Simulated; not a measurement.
# The cost of calculations on C2H6AsCu

C2H6AsCu has 10 atoms, and is taken here with a charge of +1 and with spin multiplicity 2. A run at the PBE0-D4/def2-TZVP level (191 basis functions) finished in 12 s, on 4 threads of an Arm Neoverse V2, building on an earlier run. Every run below took under a minute.

Neighbour distances include: Cu–As 2.32 Å, Cu–C 1.90 Å, C–C 1.34 Å, As–H 1.51 Å. Single points, computed with an electronic-structure code. Settings: def2-TZVP (191 functions); unrestricted; no search from other starts; started from an earlier run. Each one ran with 4 threads of an Arm Neoverse V2.

| Method | Energy (hartree) | Wall time |
| --- | --- | --- |
| PBE-D4 | −3955.24119 | 4.6 s |
| r²SCAN-D4 | −3955.85622 | 14 s |
| PBE0-D4 | −3955.30718 | 12 s |

No ratio to PBE-D4 is drawn for r²SCAN-D4 or PBE0-D4, because of a start from an earlier run.

The PBE0-D4 run was launched with `dft run in.yaml --threads 4 --pin off --events-out ev --progress --plain --max-ram 3916MiB`.

Each time is the wall time of a single run on a host shared with other jobs, which makes it rough. The program was a development build of December 2026, and later builds may differ in speed. Results belong to these settings; their convergence is not shown here.
